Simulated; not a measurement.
# How long does PBE0 take for CH3CuSi?

CH3CuSi (SMILES C=[SiH][Cu]) has 6 atoms, and is taken here as neutral and with spin multiplicity 3, which need not be its ground state. A run at the PBE0/def2-TZVPD level (155 basis functions) finished in 13 s, on 2 threads of an Arm Neoverse V2.

Neighbour distances: Cu–Si 2.19 Å, Si–C 1.72 Å, Si–H 1.49 Å, C–H 1.08 to 1.09 Å. Single point, computed with an electronic-structure code. Settings: def2-TZVPD (155 functions); unrestricted. PBE0 took 13 s on 2 threads of an Arm Neoverse V2. Result: energy −1969.39916 hartree.

Another geometry was used too. Neighbour distances: Cu–Si 2.24 Å, Si–C 1.76 Å, Si–H 1.49 Å, C–H 1.08 Å. Single point, run with an electronic-structure code. Settings: def2-SVP (78 functions); unrestricted; no search from other starts. r²SCAN-D4 took 7.8 s on 2 threads of an Arm Neoverse V2. Result: energy −1969.36262 hartree.

The PBE0/def2-TZVPD run was launched with `dft run input.yaml --threads 2 --pin off --max-ram 4350MiB --events-out events.jsonl --progress --plain --runs-dir runs`.

Times are wall-clock times, each measured once on a shared host, where other jobs can slow it. The times of the program are those of a development build of December 2026. Unless noted, its times include a search for a lower state from other starts. Results belong to these settings; their convergence is not shown here.
